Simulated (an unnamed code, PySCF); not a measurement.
# C5H5ClO: results and run times by method

C5H5ClO (SMILES ClC1=COC=CC1) has 12 atoms, and is taken here as neutral and with spin multiplicity 1. A run at the CCSD(T)/def2-SVP level (127 basis functions) took 22 s in the unnamed code, on 2 threads of an Intel Xeon at 2.7 GHz.

Neighbour distances: C–Cl 1.75 Å, C–O 1.37 Å, C–C 1.34 to 1.51 Å, C–H 1.09 to 1.11 Å. Single points, computed with the unnamed code. Each run used 2 threads of an Intel Xeon at 2.7 GHz.
- MP2 (def2-TZVPP, 298 functions; 11 frozen orbitals): 13 s; energy −727.89002 hartree, correlation energy −1.21167 hartree
- CCSD(T) (def2-SVP, 127 functions; 11 frozen orbitals): 22 s; energy −727.27315 hartree, correlation energy −1.05696 hartree

No ratio is drawn from the two times, since the runs differ in settings.

Another geometry was used too. Neighbour distances: C–Cl 1.72 Å, C–O 1.35 to 1.36 Å, C–C 1.34 to 1.54 Å, C–H 1.10 to 1.19 Å. TDDFT calculation with polarisability, computed with PySCF 2.14.0 (with in-house routines). Settings: def2-SVPD (190 functions); density fitting; CAM-B3LYP (5 singlets and 2 triplets). Result: lowest singlet excitation 4.75 eV, HOMO–LUMO gap 8.07 eV.

Another geometry was used too. Neighbour distances: C–Cl 1.73 Å, C–O 1.36 Å, C–C 1.32 to 1.50 Å, C–H 1.08 to 1.10 Å. Single point, run with the unnamed code. Settings: def2-SVP (127 functions); no search from other starts. r²SCAN-D4 took 3.3 s on 2 threads of an Intel Xeon at 2.7 GHz. Result: energy −728.39502 hartree.

The CCSD(T)/def2-SVP run was launched with `dft run input.yaml --threads 2 --pin off --max-ram 4350MiB --events-out events.jsonl --progress --plain --runs-dir runs`.

Times are wall-clock times, each measured once on a shared host, where other jobs can slow it. The unnamed code was a development build of December 2026, and later builds may differ in speed. Unless noted, its times include a search for a lower state from other starts. The results hold for the settings shown, and need not be converged.
